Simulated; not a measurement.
# How long does CCSD(T) take for CH5AlFSi?

CH5AlFSi (SMILES [F][Al][CH2][SiH3]) has 9 atoms, and is taken here as neutral and with spin multiplicity 2. A run at the CCSD(T)/def2-SVP level (89 basis functions) needed 9.9 s, on 2 threads of an Arm Neoverse V2.

Neighbour distances include: Al–F 1.68 Å, Si–C 1.88 Å, Al–C 1.97 Å, Si–H 1.49 to 1.50 Å. Single points, run with an electronic-structure code. Settings: unrestricted. Each one ran with 2 threads of an Arm Neoverse V2.

| Method | Basis | Energy (hartree) | Correlation energy (hartree) | Dipole (D) | Wall time | Notes |
| --- | --- | --- | --- | --- | --- | --- |
| PBE0 | def2-TZVPD (208 functions) | −672.61305 | – | 2.06 | 9.0 s | also forces |
| MP2 | def2-TZVPP (216 functions) | −671.81464 | −0.61172 | – | 5.1 s | 12 frozen orbitals |
| CCSD(T) | def2-SVP (89 functions) | −671.37086 | −0.53075 | – | 9.9 s | 12 frozen orbitals |

No ratio to PBE0/def2-TZVPD is drawn for MP2/def2-TZVPP or CCSD(T)/def2-SVP, since the runs differ in settings.

Another geometry was used too. Neighbour distances include: Al–F 1.67 Å, Si–C 1.90 Å, Al–C 2.03 Å, Si–H 1.47 Å. Single point, computed with an electronic-structure code. Settings: def2-SVP (89 functions); unrestricted; no search from other starts. r²SCAN-D4 took 2.9 s on 2 threads of an Arm Neoverse V2. Result: energy −672.51249 hartree.

The CCSD(T)/def2-SVP run was launched with `dft run input.yaml --threads 2 --pin off --max-ram 4350MiB --events-out events.jsonl --progress --plain --runs-dir runs`.

Times are wall-clock times, each measured once on a host shared with other jobs, which makes it rough. The times of the program are those of a development build of December 2026. Unless noted, its times include a search for a lower state from other starts. The results hold for the settings shown, and need not be converged.
